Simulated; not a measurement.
# The cost of calculations on CH5BOSi

CH5BOSi (SMILES B=CO[SiH3]) has 9 atoms, and is taken here as neutral and with spin multiplicity 1. A geometry optimisation at the PBE0-D4/def2-TZVP level (160 basis functions) took 2.1 min, on 2 threads of an AMD EPYC 7R43 (Zen 3). Every run below took under five minutes.

Neighbour distances at the start include: Si–O 1.62 Å, C–O 1.37 Å, B–C 1.39 Å, Si–H 1.45 to 1.47 Å. Geometry optimisations, run with an electronic-structure code.

| Method | Basis | Energy (hartree) | Dipole (D) | Wall time | Hardware |
| --- | --- | --- | --- | --- | --- |
| r²SCAN | 6-31G (50 functions) | −430.38684 | 1.49 | 43 s | 1 thread, Arm Neoverse V1 |
| PBE0-D4 | def2-TZVP (160 functions) | −430.42023 | 1.37 | 2.1 min | 2 threads, AMD EPYC 7R43 (Zen 3) |

No cost ratio is given, since the runs differ in hardware and settings.

The PBE0-D4/def2-TZVP run was launched with `dft run in.yaml --threads 2 --pin off --events-out ev --progress --plain --max-ram 4352MiB`.

Times are wall-clock times, each measured once on a host shared with other jobs, which makes it rough. The times of the program are those of a development build of December 2026. Unless noted, its times include a search for a lower state from other starts. Results belong to these settings; their convergence is not shown here.
